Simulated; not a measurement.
# Si47C48H2: results and run times by method

The system is a supercell of composition Si47C48H2 with a charge of +1 per cell. A run at the HSE06 level (97 atoms, 1×1×1 shifted k mesh) took 49 s, on one NVIDIA H100 GPU and 4 threads of an AMD EPYC 7R13 (Zen 3), building on an earlier run. Every run below took under a minute.

Cell: 97 atoms, edges of 10.718, 10.718 and 10.129 Å, angles of 90°, 90° and 120°, 10.39 Å³ per atom. Single points with forces, run with an electronic-structure code. Settings: spin-polarised; total moment held. Each run used one NVIDIA H100 GPU and 4 threads of an AMD EPYC 7R13 (Zen 3).
- PBE (plane waves to 420 eV with PAW (an earlier set); 2×2×2 shifted mesh; started from an earlier run; also populations, field gradients and analysis of states): 17 s; no gap, largest force 0.100 eV/Å, net moment 3.00 μB
- r²SCAN (plane waves to 500 eV with PAW (an earlier set); 1×1×1 shifted mesh): 4.6 s; no gap, largest force 0.271 eV/Å, net moment 3.00 μB
- HSE06 (plane waves to 420 eV with PAW (an earlier set); 1×1×1 shifted mesh; started from an earlier run; also populations, field gradients and analysis of states): 49 s; largest force 0.287 eV/Å

No ratio to PBE is drawn for r²SCAN or HSE06, since the runs differ in settings. At one k point in this cell, the results of HSE06 may be off.

Each time is the wall time of a single run on a shared host, where other jobs can slow it. Other jobs may have used the GPU too. The program was a development build of December 2026, and later builds may differ in speed. With spin, its times can include a search for a lower state. The 1×1×1 mesh is coarse, and a denser one would cost more. Results belong to these settings; their convergence is not shown here.
